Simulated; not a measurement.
GdTi2F2 at 2 levels of theory: results, times and hardware

The system is a crystal of composition GdTi2F2. A run at the r²SCAN level (5 atoms, 12×12×8 k mesh) finished in 6.0 min, on 1 thread of an Arm Neoverse N1. Every run below took under ten minutes.

Cell: 5 atoms, space group P6/mmm, edges of 4.769, 4.769 and 4.064 Å, angles of 90°, 90° and 120°, 16.01 Å³ per atom. Single points with forces, stress and populations, run with an electronic-structure code. Settings: a 12×12×8 k mesh; spin-polarised. Each one ran with 1 thread of an Arm Neoverse N1.

Method  Basis        Gap (eV)  Pressure (GPa)  Net moment (μB)  Wall time  Notes
PBE     PAW, 420 eV  none      0.0             6.40             4.9 min    also bands on a path, DOS, Bader charges and fields on a grid
r²SCAN  PAW, 500 eV  none      1.0             4.26             6.0 min

No cost ratio is given, since the runs differ in settings.

The r²SCAN run was launched with:
    dft run input.yaml --threads 1 --pin off --max-ram 2560MiB --backend cpu --events-out ev --progress --plain --runs-dir out

Times are wall-clock times, each measured once on a host shared with other jobs, which makes it rough. The program was a development build of December 2026, and later builds may differ in speed. With spin, its times can include a search for a lower state. Some runs may not have reached the lowest state. The results hold for the settings shown, and need not be converged.
